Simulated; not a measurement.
# Zn47SnO48 at 3 levels of theory: results, times and hardware

The system is a supercell of composition Zn47SnO48. A run at the HSE06 level (96 atoms, 1×1×1 k mesh) took 17 s, on one NVIDIA H100 GPU and 4 threads of an AMD EPYC 7R13 (Zen 3), building on an earlier run. Every run below took under a minute.

Cell: 96 atoms, edges of 11.362, 11.362 and 10.588 Å, angles of 90°, 90° and 120°, 12.33 Å³ per atom. Single points with forces, run with an electronic-structure code. Settings: no spin polarisation. Each one ran with one NVIDIA H100 GPU and 4 threads of an AMD EPYC 7R13 (Zen 3).

| Method | Basis | k mesh | Gap (eV) | Largest force (eV/Å) | Wall time | Notes |
| --- | --- | --- | --- | --- | --- | --- |
| PBE | PAW (an earlier set), 420 eV | 2×2×2 shifted | 0.58 | 0.517 | 12 s | started from an earlier run; also populations and analysis of states |
| r²SCAN | PAW (an earlier set), 500 eV | 1×1×1 | 1.80 | 0.179 | 3.4 s |  |
| HSE06 | PAW (an earlier set), 420 eV | 1×1×1 | 1.94 | 0.325 | 17 s | started from an earlier run; also populations and analysis of states |

No ratio to PBE is drawn for r²SCAN or HSE06, since the runs differ in settings. At one k point in this cell, the results of HSE06 may be off.

Times are wall-clock times, each measured once on a shared host, where other jobs can slow it. Other jobs may have used the GPU too. The program was a development build of December 2026, and later builds may differ in speed. Gaps lie between the cell's highest filled and lowest empty level on the k mesh. The results hold for the settings shown, and need not be converged.
